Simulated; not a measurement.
# Timings for C32ClCrF16N8: PBE, PBE0 and more

C32ClCrF16N8 has 58 atoms, and is taken here with a charge of +1 and with spin multiplicity 5, which need not be its ground state. A run at the PBE0-D4/def2-SVP level (833 basis functions) needed 14 s, on one NVIDIA H100 GPU and 4 threads of an AMD EPYC 7R13 (Zen 3).

Neighbour distances include: Cr–Cl 2.19 Å, Cr–N 1.98 Å, C–F 1.33 Å, C–N 1.32 to 1.38 Å. Single points, computed with an electronic-structure code. Settings: def2-SVP (833 functions); unrestricted; no search from other starts; density fitting. Each one ran with one NVIDIA H100 GPU and 4 threads of an AMD EPYC 7R13 (Zen 3).

| Method | Energy (hartree) | Wall time | Notes |
| --- | --- | --- | --- |
| PBE-D4 | −4753.13455 | 8.0 s | started from an earlier run |
| r²SCAN-D4 | −4755.21093 | 12 s | started from an earlier run |
| PBE0-D4 | −4753.11137 | 14 s |  |

No ratio to PBE-D4 is drawn for r²SCAN-D4 or PBE0-D4, because of different settings or a start from an earlier run.

The PBE0-D4 run was launched with `dft run in.yaml --threads 4 --pin off --events-out ev --progress --plain --max-ram 41984MiB --backend cuda --devices 0, --max-vram 37GiB`.

Times are wall-clock times, each measured once on a shared host, where other jobs can slow it. Other jobs may have used the GPU too. The program was a development build of December 2026, and later builds may differ in speed. The results hold for the settings shown, and need not be converged.
